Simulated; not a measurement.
# VSn2 at 2 levels of theory: results, times and hardware

The system is a crystal of composition VSn2. A run at the r²SCAN level (12 atoms, 5×5×5 k mesh) finished in 32 s, on 4 threads of an Intel Xeon Platinum 8488C (Sapphire Rapids).

Cell: 12 atoms, space group Fddd, edges of 10.470, 9.728 and 5.480 Å, angles of 81.9°, 66.9° and 31.2°, 20.24 Å³ per atom. Single points with forces and stress, computed with an electronic-structure code.

| Method | Basis | k mesh | Gap (eV) | Pressure (GPa) | Largest force (eV/Å) | Net moment (μB) | Wall time | Hardware | Notes |
| --- | --- | --- | --- | --- | --- | --- | --- | --- | --- |
| PBE | PAW, 420 eV | 4×4×4 | none | 1.4 | 0.029 | 1.26 | 21 s | 4 threads, Intel Xeon 6975P-C (Granite Rapids) | spin-polarised; also populations |
| r²SCAN | PAW (an earlier set), 500 eV | 5×5×5 | none | −0.6 | 0.095 | – | 32 s | 4 threads, Intel Xeon Platinum 8488C (Sapphire Rapids) | no spin polarisation |

No cost ratio is given, since the runs differ in hardware and settings.

The r²SCAN run was launched with `dft run input.yaml --threads 4 --pin off --max-ram 10240MiB --backend cpu --events-out ev --progress --plain --runs-dir out`.

Times are wall-clock times, each measured once on a host shared with other jobs, which makes it rough. The times of the program are those of a development build of December 2026. With spin, its times can include a search for a lower state. The results hold for the settings shown, and need not be converged.
